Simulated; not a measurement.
# Ag4S2 at 9 levels of theory: results, times and hardware

Ag4S2 has 6 atoms, and is taken here with a charge of +1 and with spin multiplicity 2. A run at the RPA@PBE/def2-TZVP level (234 basis functions) took 23 s, on 4 threads of an Arm Neoverse V2, building on an earlier run.

Neighbour distances: Ag–Ag 2.90 to 3.62 Å, Ag–S 2.37 to 2.60 Å. Single points, computed with an electronic-structure code. Settings: unrestricted; no search from other starts. Hardware for each run: 4 threads of an Arm Neoverse V2.

| Method | Basis | Energy (hartree) | Correlation energy (hartree) | Wall time | Notes |
| --- | --- | --- | --- | --- | --- |
| LDA | def2-TZVP (234 functions) | −1380.50754 | – | 4.7 s | core potential; started from an earlier run |
| PBE-D4 | def2-TZVP (234 functions) | −1383.98258 | – | 9.5 s | core potential; started from an earlier run; also forces |
| r²SCAN-D4 | def2-TZVP (234 functions) | −1384.40689 | – | 24 s | core potential; started from an earlier run |
| HF | STO-3G (126 functions) | −21372.75151 | – | 60 s |  |
| BHLYP-D4 | def2-TZVP (234 functions) | −1383.88190 | – | 19 s | core potential; started from an earlier run |
| PBE0-D4 | def2-TZVP (234 functions) | −1383.96670 | – | 24 s | core potential; started from an earlier run |
| r²SCANh-D4 | def2-TZVP (234 functions) | −1384.33711 | – | 38 s | core potential; started from an earlier run |
| MP2 | def2-TZVP (234 functions) | −1381.69552 | −2.22323 | 15 s | 10 frozen orbitals; core potential; started from an earlier run |
| RPA@PBE | def2-TZVP (234 functions) | −1382.34804 | −3.03398 | 23 s | 10 frozen orbitals; core potential; started from an earlier run |

No ratio to PBE-D4/def2-TZVP is drawn for the higher levels, since the runs differ in settings. ⟨S²⟩ of the unrestricted determinant reaches 4.33, against 0.75 for a pure spin state.

The RPA@PBE/def2-TZVP run was launched with `dft run in.yaml --threads 4 --pin off --events-out ev --progress --plain --max-ram 4787MiB`.

Times are wall-clock times, each measured once on a shared host, where other jobs can slow it. The times of the program are those of a development build of December 2026. The results hold for the settings shown, and need not be converged.
